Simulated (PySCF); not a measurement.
# C3H4AlNO: results and run times by method

C3H4AlNO (SMILES C1#[N+][AlH2-][O]C=C1) has 10 atoms, and is taken here as neutral and with spin multiplicity 1. An NMR calculation at the B3LYP/pcSseg-2 level (279 basis functions) finished in 34 s in PySCF, on 1 thread of an Arm Neoverse V1. Every run below took under a minute.

Neighbour distances include: Al–O 1.87 Å, Al–N 2.07 Å, C–O 1.28 Å, C–N 1.17 Å. NMR calculations, run with PySCF 2.14.0 (with in-house routines). Settings: pcSseg-2 (279 functions); density fitting. Each one ran with 1 thread of an Arm Neoverse V1.

| Method | Mean C shielding (ppm) | Mean H shielding (ppm) | HOMO–LUMO gap (eV) | Wall time |
| --- | --- | --- | --- | --- |
| KT2 | 52.5 | 25.59 | 3.56 | 52 s |
| PBE | 42.0 | 25.56 | 3.53 | 52 s |
| B3LYP | 40.0 | 25.91 | 5.23 | 34 s |
| B97-2 | 46.4 | 25.93 | 5.39 | 37 s |
| PBE0 | 44.3 | 25.71 | 5.67 | 36 s |

On like hardware and at like settings, PBE0 took about 0.70 times as long as PBE. A ratio under one can come from fewer iterations or a quieter host.

Times are wall-clock times, each measured once on a shared host, where other jobs can slow it. The results hold for the settings shown, and need not be converged.
